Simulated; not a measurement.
# What PBE and MP2 cost for C10H8F2Mn

C10H8F2Mn has 21 atoms, and is taken here as neutral and with spin multiplicity 4, which need not be its ground state. A run at the MP2/def2-TZVP level (465 basis functions) finished in 3.2 min, on 8 threads of an Arm Neoverse N1, building on an earlier run. Every run below took under five minutes.

Neighbour distances: Mn–C 2.12 to 2.35 Å, C–F 1.33 Å, C–C 1.39 to 1.45 Å, C–H 1.09 Å. Single points, computed with an electronic-structure code. Settings: unrestricted; no search from other starts; started from an earlier run. Each run used 8 threads of an Arm Neoverse N1.

| Method | Basis | Energy (hartree) | Correlation energy (hartree) | Wall time | Notes |
| --- | --- | --- | --- | --- | --- |
| PBE-D4 | def2-TZVP (465 functions) | −1735.89727 | – | 23 s |  |
| r²SCAN-D4 | def2-TZVP (465 functions) | −1736.46706 | – | 49 s |  |
| HF | STO-3G (86 functions) | −1712.30198 | – | 4.6 s |  |
| HSE06-D4 | def2-TZVP (465 functions) | −1735.88464 | – | 93 s |  |
| PBE0-D4 | def2-TZVP (465 functions) | −1735.92260 | – | 2.5 min |  |
| MP2 | def2-TZVP (465 functions) | −1734.64985 | −2.54182 | 3.2 min | 17 frozen orbitals |

No ratio to PBE-D4/def2-TZVP is drawn for the higher levels, because of a start from an earlier run. ⟨S²⟩ of the unrestricted determinant reaches 4.25, against 3.75 for a pure spin state.

The MP2/def2-TZVP run was launched with `dft run in.yaml --threads 8 --pin off --events-out ev --progress --plain --max-ram 19148MiB`.

Each time is the wall time of a single run on a host shared with other jobs, which makes it rough. The times of the program are those of a development build of December 2026. Results belong to these settings; their convergence is not shown here.
